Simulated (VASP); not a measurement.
# How long does r²SCAN take for Hf4Mo4N4?

The system is an interface cell of composition Hf4Mo4N4. A run at the r²SCAN+rVV10 level (12 atoms, 12×12×1 k mesh) took 3.9 h in VASP, with 1 MPI rank on an AMD EPYC (Zen 5).

Cell: 12 atoms, edges of 3.216, 3.216 and 25.770 Å, angles of 90°. Single point with forces and stress, run with VASP 6.6.1. Settings: plane waves to 520 eV with PAW (Hf_pv, Mo_sv, N); a 10×10×1 k mesh; no spin polarisation. PBE took 25 min with 1 MPI rank on an Intel Xeon. Result: no gap, largest force 1.202 eV/Å.

The forces show that the atoms are well away from equilibrium.

Another structure of this composition: 12 atoms, edges of 3.193, 3.193 and 25.696 Å, angles of 90°. Single point with forces and stress, computed with VASP 6.6.1. Settings: plane waves to 580 eV with PAW (Hf_pv, Mo_sv, N); a 12×12×1 k mesh; no spin polarisation. r²SCAN+rVV10 took 3.9 h with 1 MPI rank on an AMD EPYC (Zen 5). Result: no gap, largest force 1.085 eV/Å.

The forces show that the atoms are well away from equilibrium. The time of r²SCAN+rVV10 includes a first step with PBE, which took 71 min.

Each step of the r²SCAN+rVV10 run was launched with `mpirun -np 1 vasp_std > vasp.out`.

Each time is the wall time of a single run on a host shared with other jobs, which makes it rough. The results hold for the settings shown, and need not be converged.
